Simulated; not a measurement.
# Timings for GaBi2O3: PBE and r²SCAN

The system is a crystal of composition GaBi2O3. A run at the r²SCAN level (6 atoms, 8×8×4 k mesh) took 57 s, on 1 thread of an AMD EPYC (Zen 3).

Cell: 6 atoms, space group P4mm, edges of 3.663, 3.663 and 8.272 Å, angles of 90°, 18.50 Å³ per atom. Single points with forces and stress, computed with an electronic-structure code. Settings: an 8×8×4 k mesh; no spin polarisation. Hardware for each run: 1 thread of an AMD EPYC (Zen 3).

| Method | Basis | Gap (eV) | Pressure (GPa) | Largest force (eV/Å) | Wall time | Notes |
| --- | --- | --- | --- | --- | --- | --- |
| PBE | PAW, 420 eV | none | 0.0 | 0.007 | 2.6 min | also bands on a path, DOS, Bader charges and populations |
| r²SCAN | PAW, 500 eV | none | −3.9 | 0.448 | 57 s |  |

No ratio is drawn from the two times, since the runs differ in settings.

The r²SCAN run was launched with `dft run input.yaml --threads 1 --pin off --max-ram 2560MiB --backend cpu --events-out ev --progress --plain --runs-dir out`.

Times are wall-clock times, each measured once on a host shared with other jobs, which makes it rough. The program was a development build of December 2026, and later builds may differ in speed. Results belong to these settings; their convergence is not shown here.
